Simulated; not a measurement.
# C2H2BSi: results and run times by method

C2H2BSi (SMILES [B]=C=C=[SiH2]) has 6 atoms, and is taken here as neutral and with spin multiplicity 2. A run at the CCSD(T)/def2-TZVPP level (163 basis functions) finished in 1.8 min, on 2 threads of an Arm Neoverse V1. Every run below took under five minutes.

Neighbour distances: Si–C 1.80 Å, C–C 1.23 Å, B–C 1.51 Å, Si–H 1.48 Å. Single points, run with an electronic-structure code. Settings: def2-TZVPP (163 functions); unrestricted. Hardware for each run: 2 threads of an Arm Neoverse V1.

| Method | Energy (hartree) | Correlation energy (hartree) | Wall time | Notes |
| --- | --- | --- | --- | --- |
| PBE-D4 | −391.28556 | – | 13 s |  |
| r²SCAN-D4 | −391.48466 | – | 25 s |  |
| B3LYP-D4 | −391.61097 | – | 11 s |  |
| PBE0-D4 | −391.31685 | – | 16 s |  |
| ωB97M-V | −391.51108 | – | 33 s |  |
| CCSD(T) | −390.88611 | −0.51128 | 1.8 min | 8 frozen orbitals |

No ratio to PBE-D4 is drawn for the higher levels, because of different settings or searches for a lower state. ⟨S²⟩ of the unrestricted determinant reaches 1.42, against 0.75 for a pure spin state. The T1 diagnostic reaches 0.077, so coupled cluster is less dependable here than usual.

The CCSD(T) run was launched with `dft run in.yaml --threads 2 --pin off --events-out ev --progress --plain --max-ram 4352MiB`.

Each time is the wall time of a single run on a host shared with other jobs, which makes it rough. The program was a development build of December 2026, and later builds may differ in speed. Unless noted, its times include a search for a lower state from other starts. Results belong to these settings; their convergence is not shown here.
